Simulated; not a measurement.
Timings for BeGa15N15: PBE, HSE06 and more

The system is a supercell of composition BeGa15N15 with a charge of +2 per cell. A run at the HSE06 level (31 atoms, 1×1×1 shifted k mesh) needed 19 s, on 8 threads of an Intel Xeon 6975P-C (Granite Rapids), building on an earlier run. Every run below took under a minute.

Cell: 31 atoms, edges of 6.437, 6.437 and 10.487 Å, angles of 90°, 90° and 120°, 12.14 Å³ per atom. Single points with forces, run with an electronic-structure code. Settings: a 1×1×1 shifted k mesh; no spin polarisation. Each run used 8 threads of an Intel Xeon 6975P-C (Granite Rapids).

Method  Basis                         Gap (eV)  Largest force (eV/Å)  Wall time  Notes
PBE     PAW (an earlier set), 550 eV  2.09      0.023                 2.8 s
r²SCAN  PAW (an earlier set), 500 eV  2.33      0.245                 3.2 s
HSE06   PAW (an earlier set), 420 eV  3.16      0.298                 19 s       started from an earlier run; also populations and analysis of states

No ratio to PBE is drawn for r²SCAN or HSE06, since the runs differ in settings. At one k point in this cell, the results of HSE06 may be off.

The HSE06 run was launched with:
    dft run input.yaml --threads 8 --pin off --max-ram 19783MiB --backend cpu --events-out ev --progress --plain --runs-dir out

Times are wall-clock times, each measured once on a shared host, where other jobs can slow it. The times of the program are those of a development build of December 2026. Gaps lie between the cell's highest filled and lowest empty level on the k mesh. The 1×1×1 mesh is coarse, and a denser one would cost more. The results hold for the settings shown, and need not be converged.
